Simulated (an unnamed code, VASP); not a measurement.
The cost of calculations on BaTiO3

The system is a crystal of composition BaTiO3. A run at the G₀W₀@PBE level (5 atoms, 4×4×4 k mesh) took 8.4 s in the unnamed code, on one NVIDIA H100 GPU and 2 threads of an AMD EPYC 7R13 (Zen 3).

Cell: 5 atoms, space group P4mm, edges of 4.000, 4.000 and 4.018 Å, angles of 90°, 12.86 Å³ per atom. Single points, computed with the unnamed code. Settings: no spin polarisation.

Method    Basis        k mesh  Gap (eV)  Pressure (GPa)  Largest force (eV/Å)  Wall time  Hardware                                            Notes
PBE       PAW, 420 eV  4×4×4   1.83      2.4             0.341                 2.3 s      2 threads, Intel Xeon at 2.7 GHz                    also forces and stress
r²SCAN    PAW, 500 eV  4×4×4   2.18      −0.8            0.420                 2.5 s      4 threads, Arm Neoverse V1                          also forces and stress
HSE06     PAW, 420 eV  4×4×4   3.24      −3.0            0.579                 38 s       2 threads, Arm Neoverse V1                          also forces, stress and fields on a grid
PBE0      PAW, 420 eV  4×4×4   3.98      −3.1            0.587                 63 s       2 threads, Intel Xeon at 2.7 GHz                    also forces and stress
PBE0      PAW, 420 eV  6×6×6   3.99      −3.1            0.566                 2.1 min    1 × NVIDIA H100 + 2 threads, AMD EPYC 7R13 (Zen 3)  also forces, stress and bands on a path
G₀W₀@PBE  PAW, 420 eV  4×4×4   3.27      –               –                     8.4 s      1 × NVIDIA H100 + 2 threads, AMD EPYC 7R13 (Zen 3)  323 empty bands; screening to 170 eV; contour deformation

No ratio to PBE is drawn for the higher levels, because of different hardware or settings or possibly different loads on the hosts. From PBE to HSE06 the gap goes from 1.83 to 3.24 eV. The 3.27 eV of G₀W₀@PBE is a quasiparticle gap; its starting point has 1.83 eV.

Starting cell: 5 atoms, space group R3m, edges of 4.004 Å, angles of 89.8°, 12.84 Å³ per atom. Relaxations of cell and atoms, computed with VASP 6.6.1. Settings: plane waves to 600 eV with PAW (Ba_sv, O, Ti_sv); a 7×7×7 k mesh; no spin polarisation.

Method         Relaxed volume (Å³/atom)  Gap (eV)
PBEsol         12.83                     2.33
r²SCAN         13.14                     2.82
r²SCAN-D3(BJ)  12.96                     2.73

The cell relaxes to 13.14 Å³ per atom with r²SCAN, against 12.83 with PBEsol.

Each step of the r²SCAN-D3(BJ) run was launched with:
    mpirun -np 1 vasp_std > vasp.out

Times are wall-clock times, each measured once on a shared host, where other jobs can slow it. Other jobs may have used the GPU too. The times of the unnamed code are those of a development build of December 2026. Gaps are read on the k mesh, which can miss the band edges. Results belong to these settings; their convergence is not shown here.
